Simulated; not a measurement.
C2H7ClSSi2 at 2 levels of theory: results, times and hardware

C2H7ClSSi2 has 13 atoms, and is taken here as neutral and with spin multiplicity 1. A geometry optimisation at the PBE0/6-31G* level (120 basis functions) took 2.9 min, on 2 threads of an Arm Neoverse V1. Every run below took under five minutes.

Neighbour distances at the start include: Si–S 2.14 Å, C–Cl 1.79 Å, C–S 1.81 Å, Si–C 1.76 to 1.80 Å. Geometry optimisations, computed with an electronic-structure code.

Method  Basis                   Energy (hartree)  Dipole (D)  Wall time  Hardware                    Notes
r²SCAN  STO-3G (53 functions)   −1500.55569       2.93        3.9 min    1 thread, Arm Neoverse V2   unrestricted
PBE0    6-31G* (120 functions)  −1517.06689       3.65        2.9 min    2 threads, Arm Neoverse V1

No ratio is drawn from the two times, since the runs differ in hardware and settings. ⟨S²⟩ of the unrestricted determinant reaches 0.51, against 0.00 for a pure spin state.

The PBE0/6-31G* run was launched with:
    dft run input.yaml --threads 2 --pin off --max-ram 3072MiB --backend cpu --events-out ev --progress --plain --runs-dir out

Times are wall-clock times, each measured once on a shared host, where other jobs can slow it. The program was a development build of December 2026, and later builds may differ in speed. Unless noted, its times include a search for a lower state from other starts. Results belong to these settings; their convergence is not shown here.
